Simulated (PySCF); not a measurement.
# C6H13PSi: results and run times by method

C6H13PSi (SMILES CC#CP(C)[SiH](C)C) has 21 atoms, and is taken here as neutral and with spin multiplicity 1. An NMR calculation at the PBE0/pcSseg-1 level (215 basis functions) finished in 34 s in PySCF, on 1 thread of an Arm Neoverse V2. Every run below took under a minute.

Neighbour distances include: Si–P 2.27 Å, C–P 1.77 to 1.86 Å, Si–C 1.88 Å, C–C 1.22 to 1.45 Å. NMR calculations, computed with PySCF 2.14.0 (with in-house routines). Settings: pcSseg-1 (215 functions); density fitting. Hardware for each run: 1 thread of an Arm Neoverse V2.
- PBE0 (continuum solvent, chloroform; also field gradients): 34 s; mean C shielding 151.8 ppm, mean H shielding 30.00 ppm, HOMO–LUMO gap 6.39 eV
- ωB97X-D: 41 s; mean C shielding 151.7 ppm, mean H shielding 30.24 ppm, HOMO–LUMO gap 9.79 eV

No ratio is drawn from the two times, since the runs differ in settings.

Each time is the wall time of a single run on a shared host, where other jobs can slow it. Results belong to these settings; their convergence is not shown here.
